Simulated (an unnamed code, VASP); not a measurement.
The cost of calculations on GeSi31

The system is a supercell of composition GeSi31. A run at the HSE06 level (32 atoms, 1×1×1 shifted k mesh) needed 8.9 min in VASP, with 1 MPI rank on a virtual AMD Turin.

Cell: 32 atoms, edges of 9.474 Å, angles of 109.5°, 20.46 Å³ per atom. Single points with forces and stress, computed with VASP 6.6.1. Settings: plane waves to 410 eV with PAW (Ge_d, Si); no spin polarisation.

Method  k mesh         Gap (eV)  Pressure (GPa)  Largest force (eV/Å)  Wall time  Hardware                       Notes
PBE     2×2×2 shifted  1.35      0.3             0.020                 4.7 min    1 MPI rank, Intel Xeon
HSE06   1×1×1 shifted  2.85      −1.3            0.068                 8.9 min    1 MPI rank, virtual AMD Turin  PRECFOCK = Fast; also fields on a grid

No ratio is drawn from the two times, since the runs differ in hardware and settings. The time of HSE06 includes a first step with PBE, which took 92 s. A busy host probably lengthened the run of HSE06.

The cell is the same as above. Single points with forces, run with the unnamed code. Settings: a 1×1×1 shifted k mesh; no spin polarisation. Each one ran with 8 threads of an Arm Neoverse V2.

Method  Basis                         Gap (eV)  Largest force (eV/Å)
LDA     PAW (an earlier set), 420 eV  2.00      0.096
r²SCAN  PAW (an earlier set), 500 eV  2.37      0.099

Each step of the HSE06 run was launched with:
    mpirun -np 1 vasp_std > vasp.out

Each time is the wall time of a single run on a host shared with other jobs, which makes it rough. Gaps lie between the cell's highest filled and lowest empty level on the k mesh. The 1×1×1 mesh is coarse, and a denser one would cost more. Results belong to these settings; their convergence is not shown here.
